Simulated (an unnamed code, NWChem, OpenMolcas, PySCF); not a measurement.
# The cost of calculations on CH4S

CH4S (SMILES CS) has 6 atoms, and is taken here as neutral and with spin multiplicity 3, which need not be its ground state. A run at the CCSD(T)/cc-pVTZ level (120 basis functions) needed 92 s in the unnamed code, on 1 thread of an Arm Neoverse V2.

Neighbour distances: C–S 1.81 Å, S–H 1.34 Å, C–H 1.09 Å. Single points, run with the unnamed code. Settings: unrestricted.

| Method | Basis | Energy (hartree) | Correlation energy (hartree) | Wall time | Hardware | Notes |
| --- | --- | --- | --- | --- | --- | --- |
| BLYP | STO-3G (18 functions) | −433.44705 | – | 1.9 s | 1 thread, Arm Neoverse V1 |  |
| SVWN5 | STO-3G (18 functions) | −431.70709 | – | 1.2 s | 1 thread, Arm Neoverse V1 |  |
| r²SCAN | STO-3G (18 functions) | −433.48239 | – | 5.4 s | 1 thread, Arm Neoverse V1 |  |
| HF | STO-3G (18 functions) | −432.61471 | – | 0.14 s | 1 thread, Arm Neoverse V1 |  |
| B3LYP | STO-3G (18 functions) | −433.52455 | – | 1.9 s | 1 thread, Arm Neoverse V1 |  |
| HSE06 | STO-3G (18 functions) | −433.33342 | – | 2.4 s | 1 thread, Arm Neoverse V1 |  |
| PBE0 | STO-3G (18 functions) | −433.34357 | – | 1.9 s | 1 thread, Arm Neoverse V1 |  |
| B2PLYP | STO-3G (18 functions) | −433.27062 | – | 2.2 s | 1 thread, Arm Neoverse V1 | 6 frozen orbitals |
| MP2 | STO-3G (18 functions) | −432.67681 | −0.06210 | 0.16 s | 1 thread, Arm Neoverse V1 | 6 frozen orbitals |
| RPA@PBE | STO-3G (18 functions) | −432.77234 | −0.17743 | 2.3 s | 1 thread, Arm Neoverse V1 | 6 frozen orbitals |
| CCSD(T) | STO-3G (18 functions) | −432.70807 | −0.09336 | 0.30 s | 1 thread, Arm Neoverse V1 | 6 frozen orbitals |
| CCSD(T) | cc-pVTZ (120 functions) | −437.97123 | −0.39829 | 92 s | 1 thread, Arm Neoverse V2 | 6 frozen orbitals |
| CCSDT | STO-3G (18 functions) | −432.70846 | −0.09375 | 0.85 s | 1 thread, Arm Neoverse V1 | 6 frozen orbitals |
| CCSDT(Q) | STO-3G (18 functions) | −432.70851 | −0.09380 | 1.1 s | 1 thread, Arm Neoverse V1 | 6 frozen orbitals |
| CCSDTQ | STO-3G (18 functions) | −432.70853 | −0.09381 | 40 s | 1 thread, Arm Neoverse V1 | 6 frozen orbitals |
| full CI | STO-3G (18 functions) | −432.70853 | – | 3.6 s | 1 thread, Arm Neoverse V1 | 6 frozen orbitals |

No ratio to BLYP/STO-3G is drawn for the higher levels, because of different hardware or settings or searches for a lower state. CCSDTQ/STO-3G lies 0.46 millihartree below CCSD(T)/STO-3G. The T1 diagnostic reaches 0.046, so coupled cluster is less dependable here than usual.

Another geometry was used too. Neighbour distances: C–S 1.82 Å, S–H 1.33 Å, C–H 1.09 Å. Single points, computed with PySCF 2.14.0. Settings: STO-3G (18 functions); unrestricted.

| Method | Energy (hartree) | Correlation energy (hartree) | Dipole (D) | Notes |
| --- | --- | --- | --- | --- |
| PBE | −433.27907 | – | 0.66 |  |
| r²SCAN | −433.48666 | – | 0.87 |  |
| HF | −432.62275 | – | 1.91 |  |
| B3LYP | −433.52886 | – | 0.92 |  |
| B2PLYP | −433.27585 | – | – | 6 frozen orbitals |
| MP2 | −432.68380 | −0.06105 | – | 6 frozen orbitals |
| CISD | −432.70877 | −0.08602 | – | 6 frozen orbitals |
| CCSD(T) | −432.71369 | −0.09094 | – | 6 frozen orbitals |
| CCSDT | −432.71401 | −0.09127 | – | 6 frozen orbitals |

CCSDT lies 0.32 millihartree below CCSD(T).

Neighbour distances: C–S 1.81 Å, S–H 1.34 Å, C–H 1.09 Å. Single points, computed with OpenMolcas 26.06. Each one ran with 1 thread of an Arm Neoverse V2.

| Method | Basis | Energy (hartree) | Dipole (D) | Notes |
| --- | --- | --- | --- | --- |
| PBE | cc-pVTZ (120 functions) | −438.31426 | 0.67 | unrestricted |
| r²SCAN | cc-pVTZ (120 functions) | −438.49022 | 0.99 | unrestricted |
| HF | cc-pVTZ (120 functions) | −437.57294 | 1.58 | unrestricted |
| PBE0 | cc-pVTZ (120 functions) | −438.35238 | 0.87 | unrestricted |
| CCSD(T) | STO-3G (18 functions) | −432.70815 | – | 6 frozen orbitals; restricted open-shell |

The geometry is the same as just above. Single points, run with NWChem 7.3.0. Settings: cc-pVTZ (120 functions); unrestricted.

| Method | Energy (hartree) | Correlation energy (hartree) | Dipole (D) | Notes |
| --- | --- | --- | --- | --- |
| PBE | −438.31426 | – | 0.67 |  |
| r²SCAN | −438.49020 | – | 0.99 |  |
| HF | −437.57294 | – | 1.58 |  |
| PBE0 | −438.35238 | – | 0.87 |  |
| MP2 | −437.91823 | −0.34528 | – | 6 frozen orbitals |

The CCSD(T)/cc-pVTZ run was launched with `dft run run.yaml --threads 1 --pin off --max-ram 3480MiB --events-out events.jsonl --progress --plain --runs-dir runs`.

Each time is the wall time of a single run on a shared host, where other jobs can slow it. The unnamed code was a development build of December 2026, and later builds may differ in speed. Unless noted, its times include a search for a lower state from other starts. Results belong to these settings; their convergence is not shown here.
